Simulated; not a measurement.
# The cost of calculations on K2ZnBr4

The system is a crystal of composition K2ZnBr4. A run at the HSE06 level (14 atoms, 4×4×2 k mesh) took 17 min, on 4 threads of an Intel Xeon Platinum 8488C (Sapphire Rapids).

Cell: 14 atoms, space group P2_1, edges of 7.306, 7.540 and 9.023 Å, angles of 90°, 108.5° and 90°, 33.68 Å³ per atom. Single points with forces, stress, DOS, Bader charges, populations and fields on a grid, run with an electronic-structure code. Settings: no spin polarisation. Each run used 4 threads of an Intel Xeon Platinum 8488C (Sapphire Rapids).

| Method | Basis | k mesh | Gap (eV) | Pressure (GPa) | Largest force (eV/Å) | Wall time | Notes |
| --- | --- | --- | --- | --- | --- | --- | --- |
| r²SCAN | PAW (an earlier set), 500 eV | 4×4×4 | 4.42 | 0.0 | 0.005 | 2.1 min | also bands on a path |
| HSE06 | PAW (an earlier set), 420 eV | 4×4×2 | 5.03 | 0.5 | 0.030 | 17 min | also bands on a path |
| PBE0 | PAW (an earlier set), 420 eV | 4×4×2 | 5.74 | 0.5 | 0.019 | 6.8 min |  |

No ratio to r²SCAN is drawn for HSE06 or PBE0, since the runs differ in settings.

Starting cell: 14 atoms, space group P2_1, edges of 7.204, 7.413 and 9.028 Å, angles of 90°, 108.7° and 90°, 32.63 Å³ per atom. Relaxation of cell and atoms, computed with an electronic-structure code. Settings: plane waves to 500 eV with PAW (an earlier set); a 4×4×2 k mesh; no spin polarisation. r²SCAN took 2.8 min on 4 threads of an Intel Xeon Platinum 8488C (Sapphire Rapids). Result: relaxed volume 33.68 Å³/atom, gap 4.42 eV.

The HSE06 run was launched with `dft run input.yaml --threads 4 --pin off --max-ram 10240MiB --backend cpu --events-out ev --progress --plain --runs-dir out`.

Times are wall-clock times, each measured once on a host shared with other jobs, which makes it rough. The program was a development build of December 2026, and later builds may differ in speed. Gaps are read on the k mesh, which can miss the band edges. The results hold for the settings shown, and need not be converged.
